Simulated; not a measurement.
# How long does r²SCAN take for Ir3Pt?

The system is a crystal of composition Ir3Pt. A relaxation of cell and atoms at the r²SCAN level (8 atoms, 8×8×8 k mesh) needed 8.4 min, on 1 thread of an Arm Neoverse V2.

Starting cell: 8 atoms, space group Cmmm, edges of 5.471 Å, angles of 60°, 14.47 Å³ per atom. Relaxation of cell and atoms, run with an electronic-structure code. Settings: plane waves to 500 eV with PAW; an 8×8×8 k mesh; no spin polarisation. r²SCAN took 8.4 min on 1 thread of an Arm Neoverse V2. Result: relaxed volume 14.47 Å³/atom, no gap.

Starting cell: 8 atoms, space group Cmmm, edges of 5.448 Å, angles of 60°, 14.29 Å³ per atom. Relaxation of cell and atoms, run with an electronic-structure code. Settings: plane waves to 420 eV with PAW; an 8×8×8 k mesh; no spin polarisation. PBEsol took 3.3 min on 1 thread of an Arm Neoverse V2. Result: relaxed volume 14.29 Å³/atom, no gap.

The r²SCAN run was launched with `dft run input.yaml --threads 1 --pin off --max-ram 2560MiB --backend cpu --events-out ev --progress --plain --runs-dir out`.

Each time is the wall time of a single run on a shared host, where other jobs can slow it. The times of the program are those of a development build of December 2026. Results belong to these settings; their convergence is not shown here.
